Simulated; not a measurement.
# CoP: results and run times by method

The system is a crystal of composition CoP. A run at the r²SCAN level (2 atoms, 12×12×12 k mesh) finished in 24 s, on 2 threads of an Arm Neoverse V2. Every run below took under a minute.

Cell: 2 atoms, space group F-43m, edges of 3.514 Å, angles of 60°, 15.34 Å³ per atom. Single points with forces and stress, computed with an electronic-structure code. Settings: a 12×12×12 k mesh. Each run used 2 threads of an Arm Neoverse V2.

| Method | Basis | Gap (eV) | Pressure (GPa) | Net moment (μB) | Wall time | Notes |
| --- | --- | --- | --- | --- | --- | --- |
| PBE | PAW, 420 eV | none | 0.0 | – | 1.4 s | no spin polarisation |
| r²SCAN | PAW, 500 eV | none | −2.8 | 0.22 | 24 s | spin-polarised; also populations and fields on a grid |

No ratio is drawn from the two times, since the runs differ in settings.

The r²SCAN run was launched with `dft run input.yaml --threads 2 --pin off --max-ram 2662MiB --backend cpu --events-out ev --progress --plain --runs-dir out`.

Each time is the wall time of a single run on a shared host, where other jobs can slow it. The times of the program are those of a development build of December 2026. With spin, its times can include a search for a lower state. Results belong to these settings; their convergence is not shown here.
